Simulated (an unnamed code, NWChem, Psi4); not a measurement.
# CH2InNO at 14 levels of theory: results, times and hardware

CH2InNO (SMILES O=C=[N][InH2]) has 6 atoms, and is taken here as neutral and with spin multiplicity 1. A run at the CCSD(T)/def2-TZVPP level (171 basis functions) finished in 11 s in the unnamed code, on 4 threads of an Intel Xeon 6975P-C (Granite Rapids).

Neighbour distances: In–N 2.05 Å, C–O 1.17 Å, C–N 1.20 Å, In–H 1.70 Å. Single points, run with the unnamed code. Settings: core potential. Each one ran with 4 threads of an Intel Xeon 6975P-C (Granite Rapids).

| Method | Basis | Energy (hartree) | Correlation energy (hartree) | HOMO–LUMO gap (eV) | Dipole (D) | Wall time | Notes |
| --- | --- | --- | --- | --- | --- | --- | --- |
| LDA | def2-TZVPP (171 functions) | −357.84864 | – | 3.79 | – | 0.40 s |  |
| BLYP-D4 | def2-TZVPP (171 functions) | −359.43334 | – | 3.75 | – | 0.65 s |  |
| B97M-V | def2-TZVPP (171 functions) | −359.47349 | – | 4.19 | – | 1.7 s |  |
| r²SCAN-D4 | def2-TZVPP (171 functions) | −359.48260 | – | 4.42 | 3.78 | 1.2 s | also forces |
| BHLYP-D4 | def2-TZVPP (171 functions) | −359.32745 | – | 7.73 | – | 1.0 s |  |
| HSE06-D4 | def2-TZVPP (171 functions) | −359.29934 | – | 5.13 | – | 1.1 s |  |
| PBE0-D4 | def2-TZVPP (171 functions) | −359.30887 | – | 5.88 | – | 0.80 s |  |
| B2PLYP | def2-TZVPP (171 functions) | −359.16408 | – | – | – | 1.6 s | 7 frozen orbitals |
| MP2 | def2-QZVPP (313 functions) | −358.73286 | −1.08373 | – | – | 3.8 s | 7 frozen orbitals |
| RPA@PBE | def2-TZVPP (171 functions) | −358.86050 | −1.28187 | – | – | 1.7 s | 7 frozen orbitals |
| CCSD(T) | def2-TZVPP (171 functions) | −358.52975 | −0.88942 | – | – | 11 s | 7 frozen orbitals |

With matching settings and hardware, B2PLYP/def2-TZVPP took about as long as B97M-V/def2-TZVPP, RPA@PBE/def2-TZVPP about as long and CCSD(T)/def2-TZVPP about 6.2 times as long. No ratio to B97M-V/def2-TZVPP is drawn for PBE0-D4/def2-TZVPP or MP2/def2-QZVPP, because of different settings or a very short run.

Neighbour distances: In–N 2.05 Å, C–O 1.17 Å, C–N 1.20 Å, In–H 1.70 Å. Single points, run with Psi4 1.11. Settings: density fitting; core potential. Each one ran with 2 threads of an Intel Xeon 6975P-C (Granite Rapids).

| Method | Basis | Energy (hartree) | Correlation energy (hartree) | HOMO–LUMO gap (eV) | Dipole (D) | Notes |
| --- | --- | --- | --- | --- | --- | --- |
| PBE-D4 | def2-TZVPP (171 functions) | −359.31618 | – | 3.85 | 3.65 |  |
| r²SCAN-D4 | def2-TZVPP (171 functions) | −359.48284 | – | 4.41 | 3.79 |  |
| ωB97M-V | def2-TZVPP (171 functions) | −359.39329 | – | 9.61 | 3.98 |  |
| MP2 | def2-QZVPP (313 functions) | −358.73250 | −1.08350 | – | – | 7 frozen orbitals; density fitting for correlation |
| CCSD(T) | def2-TZVPP (171 functions) | −358.53002 | −0.88979 | – | – | 7 frozen orbitals; density fitting for correlation |

No ratio to PBE-D4/def2-TZVPP is drawn for the higher levels, since the runs differ in settings.

Another geometry was used too. Neighbour distances: In–N 2.01 Å, C–O 1.16 Å, C–N 1.19 Å, In–H 1.70 Å. Single points, computed with NWChem 7.3.0. Settings: core potential. Hardware for each run: 1 thread of an Intel Xeon 6975P-C (Granite Rapids).

| Method | Basis | Energy (hartree) | Correlation energy (hartree) | Dipole (D) | Notes |
| --- | --- | --- | --- | --- | --- |
| B3LYP | def2-SVPD (111 functions) | −359.36653 | – | 3.72 | also forces |
| CCSD(T) | def2-SVP (78 functions) | −358.01052 | −0.58045 | – | 7 frozen orbitals |

The CCSD(T)/def2-TZVPP (unnamed code) run was launched with `dft run in.yaml --threads 4 --pin off --events-out ev --progress --plain --max-ram 10444MiB`.

Times are wall-clock times, each measured once on a shared host, where other jobs can slow it. The unnamed code was a development build of December 2026, and later builds may differ in speed. Unless noted, its times include a search for a lower state from other starts. Results belong to these settings; their convergence is not shown here.
